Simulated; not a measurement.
# The cost of calculations on BeBH3

BeBH3 has 5 atoms, and is taken here as neutral and with spin multiplicity 3, which need not be its ground state. A run at the CCSD(T)/def2-QZVPP level (183 basis functions) finished in 15 s, on 4 threads of an Arm Neoverse V2.

Neighbour distances: Be–B 1.87 Å, B–H 1.20 Å, Be–H 1.34 Å. Single points, run with an electronic-structure code.

| Method | Basis | Energy (hartree) | Correlation energy (hartree) | Wall time | Hardware | Notes |
| --- | --- | --- | --- | --- | --- | --- |
| LDA | 6-31G (24 functions) | −40.67236 | – | 0.33 s | 1 thread, Arm Neoverse V1 | unrestricted |
| PBE | 6-31G (24 functions) | −41.13295 | – | 0.57 s | 1 thread, Arm Neoverse V1 | unrestricted |
| r²SCAN | 6-31G (24 functions) | −41.18857 | – | 1.3 s | 1 thread, Arm Neoverse V1 | unrestricted |
| HF | 6-31G (24 functions) | −40.89963 | – | 0.15 s | 1 thread, Arm Neoverse V1 | unrestricted |
| B3LYP | 6-31G (24 functions) | −41.23177 | – | 0.57 s | 1 thread, Arm Neoverse V1 | unrestricted |
| PBE0 | 6-31G (24 functions) | −41.14743 | – | 0.60 s | 1 thread, Arm Neoverse V1 | unrestricted |
| ωB97M-V | 6-31G (24 functions) | −41.16811 | – | 2.5 s | 1 thread, Arm Neoverse V1 | unrestricted |
| B2PLYP | 6-31G (24 functions) | −41.13457 | – | 0.66 s | 1 thread, Arm Neoverse V1 | 2 frozen orbitals; unrestricted |
| RPA@PBE | 6-31G (24 functions) | −41.05998 | −0.17453 | 0.69 s | 1 thread, Arm Neoverse V1 | 2 frozen orbitals; unrestricted |
| CCSD(T) | 6-31G (24 functions) | −40.99334 | −0.09371 | 0.57 s | 1 thread, Arm Neoverse V1 | 2 frozen orbitals; unrestricted |
| CCSD(T) | def2-TZVPP (92 functions) | −41.10082 | −0.16587 | 2.7 s | 1 × NVIDIA H100 + 2 threads, AMD EPYC 7R13 (Zen 3) | 2 frozen orbitals; unrestricted |
| CCSD(T) | def2-QZVPP (183 functions) | −41.11307 | −0.17353 | 15 s | 4 threads, Arm Neoverse V2 | 2 frozen orbitals; unrestricted |
| CCSDT | 6-31G (24 functions) | −40.99402 | −0.09438 | 1.7 s | 1 thread, Arm Neoverse V1 | 2 frozen orbitals; unrestricted |
| CCSDT(Q) | 6-31G (24 functions) | −40.99407 | −0.09443 | 3.5 s | 1 thread, Arm Neoverse V1 | 2 frozen orbitals; unrestricted |
| full CI | 6-31G (24 functions) | −40.99405 | – | 2.1 min | 1 thread, Arm Neoverse V1 | 2 frozen orbitals; restricted open-shell |

No ratio to PBE/6-31G is drawn for the higher levels, because of different hardware or settings or searches for a lower state. CCSDT(Q)/6-31G lies 0.73 millihartree below CCSD(T)/6-31G.

The CCSD(T)/def2-QZVPP run was launched with `dft run in.yaml --threads 4 --pin off --events-out ev --progress --plain --max-ram 9574MiB`.

Times are wall-clock times, each measured once on a shared host, where other jobs can slow it. Other jobs may have used the GPU too. The program was a development build of December 2026, and later builds may differ in speed. Unless noted, its times include a search for a lower state from other starts. Results belong to these settings; their convergence is not shown here.
